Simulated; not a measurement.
# Timings for Sn16PH28: PBE, MP2 and more

Sn16PH28 has 45 atoms, and is taken here as neutral and with spin multiplicity 2. A run at the MP2/def2-SVP level (574 basis functions) finished in 22 s, on one NVIDIA H100 GPU and 4 threads of an AMD EPYC 7R13 (Zen 3), building on an earlier run. Every run below took under a minute.

Neighbour distances: Sn–Sn 2.81 to 2.84 Å, Sn–P 2.56 Å, Sn–H 1.74 to 1.76 Å, P–H 1.44 Å. No bond of normal length joins Sn8PH14 and Sn8H14, which come within 2.92 Å. Single points, run with an electronic-structure code. Settings: unrestricted; no search from other starts; core potential; started from an earlier run. Each one ran with one NVIDIA H100 GPU and 4 threads of an AMD EPYC 7R13 (Zen 3).

| Method | Basis | Energy (hartree) | Correlation energy (hartree) | Dipole (D) | Wall time | Notes |
| --- | --- | --- | --- | --- | --- | --- |
| PBE-D4 | def2-TZVP (1005 functions) | −3787.05653 | – | 0.80 | 26 s | density fitting; also forces |
| r²SCAN-D4 | def2-TZVP (1005 functions) | −3788.51526 | – | – | 19 s | density fitting |
| PBE0-D4 | def2-TZVP (1005 functions) | −3787.26968 | – | – | 34 s | density fitting |
| r²SCAN0-D4 | def2-TZVP (1005 functions) | −3788.08111 | – | – | 43 s | density fitting |
| MP2 | def2-SVP (574 functions) | −3772.52716 | −1.95807 | – | 22 s | 69 frozen orbitals |

No ratio to PBE-D4/def2-TZVP is drawn for the higher levels, since the runs differ in settings.

The MP2/def2-SVP run was launched with `dft run in.yaml --threads 4 --pin off --events-out ev --progress --plain --max-ram 66560MiB --backend cuda --devices 0, --max-vram 37GiB`.

Times are wall-clock times, each measured once on a host shared with other jobs, which makes it rough. Other jobs may have used the GPU too. The times of the program are those of a development build of December 2026. The results hold for the settings shown, and need not be converged.
